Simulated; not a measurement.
# Nb4 at 6 levels of theory: results, times and hardware

Nb4 has 4 atoms, and is taken here with a charge of −1 and with spin multiplicity 4, which need not be its ground state. A run at the PBE-QIDH/def2-TZVPD level (160 basis functions) needed 34 s, on 4 threads of an Intel Xeon Platinum 8259CL (Cascade Lake), building on an earlier run. Every run below took under five minutes.

Neighbour distances: Nb–Nb 2.42 to 2.76 Å. Single points, computed with an electronic-structure code. Settings: def2-TZVPD (160 functions); unrestricted; no search from other starts; core potential; started from an earlier run. Each one ran with 4 threads of an Intel Xeon Platinum 8259CL (Cascade Lake).
- PBE-D4: 9.5 s; energy −227.93560 hartree
- r²SCAN-D4: 54 s; energy −227.90402 hartree
- HSE06-D4: 34 s; energy −227.72245 hartree
- PBE0-D4: 32 s; energy −227.71937 hartree
- r²SCANh-D4: 62 s; energy −227.80959 hartree
- PBE-QIDH (no frozen orbitals): 34 s; energy −227.36916 hartree

No ratio to PBE-D4 is drawn for the higher levels, because of a start from an earlier run. The highest filled level lies above zero in at least one run, where the extra charge is then held only by the finite basis. ⟨S²⟩ of the unrestricted determinant reaches 6.79, against 3.75 for a pure spin state.

The PBE-QIDH run was launched with `dft run in.yaml --threads 4 --pin off --events-out ev --progress --plain --max-ram 3916MiB`.

Times are wall-clock times, each measured once on a shared host, where other jobs can slow it. The program was a development build of December 2026, and later builds may differ in speed. Results belong to these settings; their convergence is not shown here.
